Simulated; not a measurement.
# The cost of calculations on C2H5AlFGa

C2H5AlFGa has 10 atoms, and is taken here as neutral and with spin multiplicity 1. A run at the r²SCAN-D4/def2-SVP level (117 basis functions) needed 2.1 s, on 2 threads of an Arm Neoverse V2. Every run below took under ten seconds.

Neighbour distances include: Ga–Al 2.99 Å, Ga–F 2.05 Å, Al–F 1.82 Å, Al–C 2.03 Å. Single points, computed with an electronic-structure code. Each run used 2 threads of an Arm Neoverse V2.

| Method | Basis | Energy (hartree) | Wall time | Notes |
| --- | --- | --- | --- | --- |
| r²SCAN-D4 | def2-SVP (117 functions) | −2345.80124 | 2.1 s | no search from other starts |
| HF | STO-3G (47 functions) | −2315.58346 | 0.88 s |  |

No cost ratio is given, since the runs differ in settings.

The r²SCAN-D4/def2-SVP run was launched with `dft run input.yaml --threads 2 --pin off --max-ram 4350MiB --events-out events.jsonl --progress --plain --runs-dir runs`.

Times are wall-clock times, each measured once on a host shared with other jobs, which makes it rough. The program was a development build of December 2026, and later builds may differ in speed. Unless noted, its times include a search for a lower state from other starts. The results hold for the settings shown, and need not be converged.
